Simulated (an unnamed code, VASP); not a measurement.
# Na3GaF6: PBEsol and r²SCAN

The system is a crystal of composition Na3GaF6. A relaxation of cell and atoms at the r²SCAN+rVV10 level (10 atoms, 4×4×4 k mesh) finished in 2.0 min in the unnamed code, on 4 threads of an Intel Xeon Platinum 8375C (Ice Lake).

Starting cell: 10 atoms, space group R-3m, edges of 5.895, 5.895 and 5.896 Å, angles of 100.8°, 19.24 Å³ per atom. Relaxation of cell and atoms, run with the unnamed code. Settings: plane waves to 500 eV with PAW; a 4×4×4 k mesh; no spin polarisation. r²SCAN+rVV10 took 2.0 min on 4 threads of an Intel Xeon Platinum 8375C (Ice Lake). Result: relaxed volume 17.42 Å³/atom, gap 6.85 eV.

The cell is the same as at the start above. Single point with forces and stress, run with VASP 6.6.1. Settings: plane waves to 600 eV with PAW (F, Ga_d, Na_pv); a 4×4×4 k mesh; no spin polarisation. PBEsol result: gap 6.01 eV, pressure 0.1 GPa, largest force 0.079 eV/Å.

The r²SCAN+rVV10 run was launched with `dft run input.yaml --threads 4 --pin off --max-ram 4608MiB --backend cpu --events-out ev --progress --plain --runs-dir out`.

Each time is the wall time of a single run on a host shared with other jobs, which makes it rough. The unnamed code was a development build of December 2026, and later builds may differ in speed. Gaps are read on the k mesh, which can miss the band edges. The results hold for the settings shown, and need not be converged.
